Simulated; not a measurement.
# CH2GeKLiO: results and run times by method

CH2GeKLiO has 7 atoms, and is taken here as neutral and with spin multiplicity 1. A run at the r²SCAN-D4/def2-SVP level (103 basis functions) finished in 2.8 s, on 2 threads of an Arm Neoverse V1. Every run below took under ten seconds.

Neighbour distances include: K–Ge 3.15 Å, Ge–O 2.25 Å, Ge–C 2.04 Å, Li–Ge 2.84 Å. Single points, run with an electronic-structure code. Each one ran with 2 threads of an Arm Neoverse V1.

| Method | Basis | Energy (hartree) | Wall time | Notes |
| --- | --- | --- | --- | --- |
| r²SCAN-D4 | def2-SVP (103 functions) | −2798.35456 | 2.8 s | no search from other starts |
| HF | STO-3G (48 functions) | −2764.50255 | 0.36 s |  |

No cost ratio is given, since the runs differ in settings.

The r²SCAN-D4/def2-SVP run was launched with `dft run input.yaml --threads 2 --pin off --max-ram 4350MiB --events-out events.jsonl --progress --plain --runs-dir runs`.

Times are wall-clock times, each measured once on a shared host, where other jobs can slow it. The program was a development build of December 2026, and later builds may differ in speed. Unless noted, its times include a search for a lower state from other starts. The results hold for the settings shown, and need not be converged.
